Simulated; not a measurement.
# Timings for CaZn2P2O8: PBE and r²SCAN

The system is a periodic cell of composition CaZn2P2O8. A run at the r²SCAN level (26 atoms, 4×3×3 k mesh) took 3.3 min, on 1 thread of an Arm Neoverse V2. Every run below took under five minutes.

Cell: 26 atoms, space group P-1, edges of 5.043, 8.537 and 9.088 Å, angles of 113.5°, 102.2° and 94.1°, 13.28 Å³ per atom. Single points with forces, stress, populations and field gradients, run with an electronic-structure code. Settings: a 4×3×3 k mesh; no spin polarisation. Hardware for each run: 1 thread of an Arm Neoverse V2.

| Method | Basis | Gap (eV) | Pressure (GPa) | Largest force (eV/Å) | Wall time | Notes |
| --- | --- | --- | --- | --- | --- | --- |
| PBE | PAW, 420 eV | 3.80 | 0.0 | 0.155 | 2.0 min | also fields on a grid |
| r²SCAN | PAW, 500 eV | 4.35 | −5.2 | 0.547 | 3.3 min |  |

No cost ratio is given, since the runs differ in settings.

The r²SCAN run was launched with `dft run input.yaml --threads 1 --pin off --max-ram 2560MiB --backend cpu --events-out ev --progress --plain --runs-dir out`.

Each time is the wall time of a single run on a shared host, where other jobs can slow it. The program was a development build of December 2026, and later builds may differ in speed. Gaps are read on the k mesh, which can miss the band edges. Results belong to these settings; their convergence is not shown here.
